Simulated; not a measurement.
# C3H2F2N2 at 3 levels of theory: results, times and hardware

C3H2F2N2 (SMILES Fc1nc[nH]c1F) has 9 atoms, and is taken here as neutral and with spin multiplicity 1. A run at the CCSD(T)/def2-SVP level (108 basis functions) needed 15 s, on 2 threads of an Intel Xeon Platinum 8259CL (Cascade Lake).

Neighbour distances include: C–F 1.32 Å, C–N 1.31 to 1.37 Å, C–C 1.37 Å, N–H 1.01 Å. Single points, computed with an electronic-structure code. Hardware for each run: 2 threads of an Intel Xeon Platinum 8259CL (Cascade Lake).
- MP2 (def2-TZVPP, 245 functions; 7 frozen orbitals): 7.8 s; energy −424.02984 hartree, correlation energy −1.35289 hartree
- CCSD(T) (def2-SVP, 108 functions; 7 frozen orbitals): 15 s; energy −423.29688 hartree, correlation energy −1.12493 hartree

No ratio is drawn from the two times, since the runs differ in settings.

Another geometry was used too. Neighbour distances include: C–F 1.33 Å, C–N 1.30 to 1.37 Å, C–C 1.37 Å, N–H 1.01 Å. Single point, computed with an electronic-structure code. Settings: def2-SVP (108 functions); no search from other starts. r²SCAN-D4 took 2.1 s on 2 threads of an Intel Xeon Platinum 8259CL (Cascade Lake). Result: energy −424.15456 hartree, HOMO–LUMO gap 5.33 eV.

The CCSD(T)/def2-SVP run was launched with `dft run input.yaml --threads 2 --pin off --max-ram 5220MiB --events-out events.jsonl --progress --plain --runs-dir runs`.

Each time is the wall time of a single run on a host shared with other jobs, which makes it rough. The program was a development build of December 2026, and later builds may differ in speed. Unless noted, its times include a search for a lower state from other starts. Results belong to these settings; their convergence is not shown here.
